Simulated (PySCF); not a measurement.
# C4H4F2O4 at 3 levels of theory: results, times and hardware

C4H4F2O4 (SMILES O=COCC(F)(F)C(=O)O) has 14 atoms, and is taken here as neutral and with spin multiplicity 1. An NMR calculation at the mPW1PW91/pcSseg-1 level (190 basis functions) took 16 s in PySCF, on 1 thread of an Arm Neoverse V2.

Neighbour distances include: C–F 1.35 to 1.36 Å, C–O 1.19 to 1.42 Å, C–C 1.54 to 1.55 Å, O–H 0.97 Å. NMR calculations, run with PySCF 2.14.0 (with in-house routines). Settings: density fitting. Each one ran with 1 thread of an Arm Neoverse V2.

| Method | Basis | Mean C shielding (ppm) | Mean H shielding (ppm) | HOMO–LUMO gap (eV) | Wall time | Notes |
| --- | --- | --- | --- | --- | --- | --- |
| BLYP | def2-SVP (160 functions) | 66.6 | 26.15 | 5.18 | 33 s | also field gradients and fields on a grid |
| PBE0 | STO-3G (54 functions) | 145.5 | 27.75 | 7.62 | 11 s |  |
| mPW1PW91 | pcSseg-1 (190 functions) | 55.5 | 25.71 | 7.98 | 16 s |  |

No ratio to BLYP/def2-SVP is drawn for PBE0/STO-3G or mPW1PW91/pcSseg-1, since the runs differ in settings.

Times are wall-clock times, each measured once on a shared host, where other jobs can slow it. Results belong to these settings; their convergence is not shown here.
